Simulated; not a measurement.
# What r²SCAN and CCSD(T) cost for C4H3N3S2

C4H3N3S2 (SMILES CSc1nsnc1C#N) has 12 atoms, and is taken here as neutral and with spin multiplicity 1. A run at the CCSD(T)/def2-SVP level (149 basis functions) needed 33 s, on 4 threads of an Arm Neoverse V2. Every run below took under a minute.

Neighbour distances include: N–S 1.63 to 1.65 Å, C–S 1.74 to 1.80 Å, C–N 1.16 to 1.32 Å, C–C 1.43 to 1.45 Å. Single points, computed with an electronic-structure code. Each one ran with 4 threads of an Arm Neoverse V2.

| Method | Basis | Energy (hartree) | Correlation energy (hartree) | Wall time | Notes |
| --- | --- | --- | --- | --- | --- |
| MP2 | def2-TZVPP (343 functions) | −1113.28724 | −1.56496 | 10 s | 17 frozen orbitals |
| CCSD(T) | def2-SVP (149 functions) | −1112.42213 | −1.35740 | 33 s | 17 frozen orbitals |

No cost ratio is given, since the runs differ in settings.

Another geometry was used too. Neighbour distances include: N–S 1.61 to 1.63 Å, C–S 1.73 to 1.82 Å, C–N 1.15 to 1.32 Å, C–C 1.41 to 1.44 Å. Single point, computed with an electronic-structure code. Settings: def2-SVP (149 functions); no search from other starts. r²SCAN-D4 took 1.7 s on 4 threads of an Arm Neoverse V2. Result: energy −1114.11257 hartree.

The CCSD(T)/def2-SVP run was launched with `dft run input.yaml --threads 4 --pin off --max-ram 7830MiB --events-out events.jsonl --progress --plain --runs-dir runs`.

Times are wall-clock times, each measured once on a shared host, where other jobs can slow it. The times of the program are those of a development build of December 2026. Unless noted, its times include a search for a lower state from other starts. The results hold for the settings shown, and need not be converged.
